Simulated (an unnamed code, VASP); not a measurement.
# Be3GeS4 at 2 levels of theory: results, times and hardware

The system is a crystal of composition Be3GeS4. A relaxation of cell and atoms at the r²SCAN+rVV10 level (8 atoms, 6×6×6 k mesh) needed 40 min in VASP, with 1 MPI rank on an AMD EPYC (Zen 5).

Starting cell: 8 atoms, space group I-43m, edges of 5.266 Å, angles of 109.5°, 14.05 Å³ per atom. Relaxation of cell and atoms, run with VASP 6.6.1. Settings: plane waves to 660 eV with PAW (Be, Ge_d, S); a 6×6×6 k mesh; no spin polarisation. r²SCAN+rVV10 took 40 min with 1 MPI rank on an AMD EPYC (Zen 5). Result: relaxed volume 14.81 Å³/atom, no gap.

The time of r²SCAN+rVV10 includes a first relaxation with PBE, which took 3.5 min.

Starting cell: 8 atoms, space group I-43m, edges of 5.831 Å, angles of 109.5°, 19.07 Å³ per atom. Relaxation of cell and atoms, run with the unnamed code. Settings: plane waves to 420 eV with PAW; a 4×4×4 k mesh; no spin polarisation; PBEsol. Result: relaxed volume 14.05 Å³/atom, no gap.

Each step of the r²SCAN+rVV10 run was launched with `mpirun -np 1 vasp_std > vasp.out`.

Each time is the wall time of a single run on a shared host, where other jobs can slow it. The unnamed code was a development build of December 2026. Results belong to these settings; their convergence is not shown here.
